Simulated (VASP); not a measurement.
# Sn2SbBr: results and run times by method

The system is a periodic cell of composition Sn2SbBr. A run at the r²SCAN level (8 atoms, 8×8×4 k mesh) finished in 29 min in VASP, with 1 MPI rank on an Intel Xeon (Emerald Rapids).

Cell: 8 atoms, edges of 4.298, 4.498 and 12.509 Å, angles of 90°, 30.23 Å³ per atom. Single points with forces, stress and fields on a grid, computed with VASP 6.6.1. Settings: an 8×8×4 k mesh; no spin polarisation.

| Method | Basis | Gap (eV) | Pressure (GPa) | Largest force (eV/Å) | Wall time | Hardware |
| --- | --- | --- | --- | --- | --- | --- |
| PBE | PAW (Br, Sb, Sn_d), 500 eV | none | 0.0 | 0.008 | 9.2 min | 1 MPI rank, AMD EPYC (Zen 5) |
| r²SCAN | PAW (Br, Sb, Sn_d), 550 eV | none | −0.8 | 0.155 | 29 min | 1 MPI rank, Intel Xeon (Emerald Rapids) |

No cost ratio is given, since the runs differ in hardware and settings. The time of r²SCAN includes a first step with PBE, which took 7.8 min.

Each step of the r²SCAN run was launched with `mpirun -np 1 vasp_std > vasp.out`.

Times are wall-clock times, each measured once on a host shared with other jobs, which makes it rough. Results belong to these settings; their convergence is not shown here.
